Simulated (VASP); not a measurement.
# How long does r²SCAN take for CuGaSi?

The system is a crystal of composition CuGaSi. A run at the r²SCAN level (3 atoms, 12×12×10 k mesh) needed 4.8 min in VASP, with 1 MPI rank on an Intel Xeon Platinum 8559C (Emerald Rapids). Every run below took under ten minutes.

Starting cell: 3 atoms, space group P-6m2, edges of 3.719, 3.719 and 4.473 Å, angles of 90°, 90° and 120°, 17.86 Å³ per atom. Relaxation of cell and atoms, computed with VASP 6.6.1. Settings: plane waves to 600 eV with PAW (Cu, Ga_d, Si); a 6×6×4 k mesh; no spin polarisation. PBE took 4.9 min with 1 MPI rank on an AMD EPYC 7R13 (Zen 3). Result: relaxed volume 16.16 Å³/atom, no gap.

A busy host probably lengthened the run of PBE.

Another cell: 3 atoms, space group P-6m2, edges of 4.462, 4.462 and 2.542 Å, angles of 90°, 90° and 120°, 14.61 Å³ per atom. Single point with forces, stress and fields on a grid, computed with VASP 6.6.1. Settings: plane waves to 660 eV with PAW (Cu, Ga_d, Si); a 12×12×10 k mesh; no spin polarisation. r²SCAN took 4.8 min with 1 MPI rank on an Intel Xeon Platinum 8559C (Emerald Rapids). Result: no gap, pressure 0.1 GPa.

The time of r²SCAN includes a first step with PBE, which took 63 s.

Each step of the r²SCAN run was launched with `mpirun -np 1 vasp_std > vasp.out`.

Times are wall-clock times, each measured once on a host shared with other jobs, which makes it rough. The results hold for the settings shown, and need not be converged.
